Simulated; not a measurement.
# Ga2Al: results and run times by method

Ga2Al has 3 atoms, and is taken here with a charge of +1 and with spin multiplicity 3, which need not be its ground state. A run at the CCSDTQ/cc-pVDZ level (72 basis functions) took 77 s, on one NVIDIA H100 GPU and 2 threads of an AMD EPYC 7R13 (Zen 3). Every run below took under five minutes.

Neighbour distances: Ga–Ga 2.56 Å, Ga–Al 2.56 to 3.00 Å. Single points, run with an electronic-structure code.

| Method | Basis | Energy (hartree) | Correlation energy (hartree) | Wall time | Hardware | Notes |
| --- | --- | --- | --- | --- | --- | --- |
| PBE | cc-pVDZ (72 functions) | −4091.08997 | – | 12 s | 1 thread, AMD EPYC 7R13 (Zen 3) | unrestricted |
| r²SCAN | cc-pVDZ (72 functions) | −4091.73695 | – | 29 s | 1 thread, AMD EPYC 7R13 (Zen 3) | unrestricted |
| HF | cc-pVDZ (72 functions) | −4088.09957 | – | 14 s | 1 thread, AMD EPYC 7R13 (Zen 3) | unrestricted |
| B3LYP | cc-pVDZ (72 functions) | −4091.92001 | – | 17 s | 1 thread, AMD EPYC 7R13 (Zen 3) | unrestricted |
| PBE0 | cc-pVDZ (72 functions) | −4091.17974 | – | 7.0 s | 1 thread, AMD EPYC 7R13 (Zen 3) | unrestricted |
| ωB97M-V | cc-pVDZ (72 functions) | −4091.57788 | – | 28 s | 1 thread, AMD EPYC 7R13 (Zen 3) | unrestricted |
| B2PLYP | cc-pVDZ (72 functions) | −4090.84856 | – | 10 s | 1 thread, AMD EPYC 7R13 (Zen 3) | 33 frozen orbitals; unrestricted |
| RPA@PBE | cc-pVDZ (72 functions) | −4088.32634 | −0.26696 | 18 s | 1 thread, AMD EPYC 7R13 (Zen 3) | 33 frozen orbitals; unrestricted |
| CCSD(T) | cc-pVDZ (72 functions) | −4088.26534 | −0.16577 | 84 s | 1 thread, AMD EPYC 7R13 (Zen 3) | 33 frozen orbitals; unrestricted |
| CCSD(T) | cc-pVTZ (120 functions) | −4088.42936 | −0.18220 | 48 s | 1 × NVIDIA H100 + 2 threads, AMD EPYC 7R13 (Zen 3) | 33 frozen orbitals; unrestricted; also forces |
| CCSDT(Q) | cc-pVDZ (72 functions) | −4088.26830 | −0.16873 | 2.3 min | 1 thread, AMD EPYC 7R13 (Zen 3) | 33 frozen orbitals; unrestricted |
| CCSDTQ | cc-pVDZ (72 functions) | −4088.26821 | −0.17562 | 77 s | 1 × NVIDIA H100 + 2 threads, AMD EPYC 7R13 (Zen 3) | 33 frozen orbitals; restricted open-shell |

No ratio to PBE/cc-pVDZ is drawn for the higher levels, because of different hardware or settings or searches for a lower state. CCSDT(Q)/cc-pVDZ lies 2.96 millihartree below CCSD(T)/cc-pVDZ.

The CCSDTQ/cc-pVDZ run was launched with `dft run in.yaml --threads 2 --pin off --events-out ev --progress --plain --max-ram 24576MiB --backend cuda --devices 0, --max-vram 18GiB`.

Each time is the wall time of a single run on a shared host, where other jobs can slow it. Other jobs may have used the GPU too. The times of the program are those of a development build of December 2026. Unless noted, its times include a search for a lower state from other starts. The results hold for the settings shown, and need not be converged.
